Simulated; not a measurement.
# What PBE and HSE06 cost for Hf31AsO63

The system is a supercell of composition Hf31AsO63 with a charge of −1 per cell. A run at the HSE06 level (95 atoms, 1×1×1 k mesh) needed 36 s, on one NVIDIA H100 GPU and 4 threads of an AMD EPYC 7R13 (Zen 3), building on an earlier run.

Cell: 95 atoms, edges of 10.323, 10.425 and 10.705 Å, angles of 90°, 99.7° and 90°, 11.96 Å³ per atom. Single points with forces, computed with an electronic-structure code. Settings: no spin polarisation. Each run used one NVIDIA H100 GPU and 4 threads of an AMD EPYC 7R13 (Zen 3).

| Method | Basis | k mesh | Gap (eV) | Largest force (eV/Å) | Wall time | Notes |
| --- | --- | --- | --- | --- | --- | --- |
| PBE | PAW (an earlier set), 420 eV | 2×2×2 shifted | 1.89 | 0.042 | 14 s | started from an earlier run; also populations and analysis of states |
| r²SCAN | PAW (an earlier set), 500 eV | 1×1×1 | 2.15 | 0.618 | 3.4 s |  |
| HSE06 | PAW (an earlier set), 420 eV | 1×1×1 | 2.86 | 0.774 | 36 s | started from an earlier run; also populations and analysis of states |

No ratio to PBE is drawn for r²SCAN or HSE06, since the runs differ in settings.

Times are wall-clock times, each measured once on a shared host, where other jobs can slow it. Other jobs may have used the GPU too. The times of the program are those of a development build of December 2026. Gaps lie between the cell's highest filled and lowest empty level on the k mesh. Results belong to these settings; their convergence is not shown here.
